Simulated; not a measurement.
# The cost of calculations on C4H5N3S

C4H5N3S (SMILES CSc1cncnn1) has 13 atoms, and is taken here as neutral and with spin multiplicity 1. A run at the r²SCAN-D4/def2-SVP level (141 basis functions) finished in 1.9 s, on 4 threads of an Arm Neoverse V2. Every run below took under ten seconds.

Neighbour distances include: C–S 1.74 to 1.81 Å, N–N 1.30 Å, C–N 1.31 to 1.34 Å, C–C 1.41 Å. Single points, computed with an electronic-structure code. Each run used 4 threads of an Arm Neoverse V2.

| Method | Basis | Energy (hartree) | Wall time | Notes |
| --- | --- | --- | --- | --- |
| r²SCAN-D4 | def2-SVP (141 functions) | −717.26448 | 1.9 s | no search from other starts |
| HF | STO-3G (49 functions) | −706.86989 | 0.18 s |  |

No ratio is drawn from the two times, since the runs differ in settings.

The r²SCAN-D4/def2-SVP run was launched with `dft run input.yaml --threads 4 --pin off --max-ram 7830MiB --events-out events.jsonl --progress --plain --runs-dir runs`.

Times are wall-clock times, each measured once on a host shared with other jobs, which makes it rough. The program was a development build of December 2026, and later builds may differ in speed. Unless noted, its times include a search for a lower state from other starts. Results belong to these settings; their convergence is not shown here.
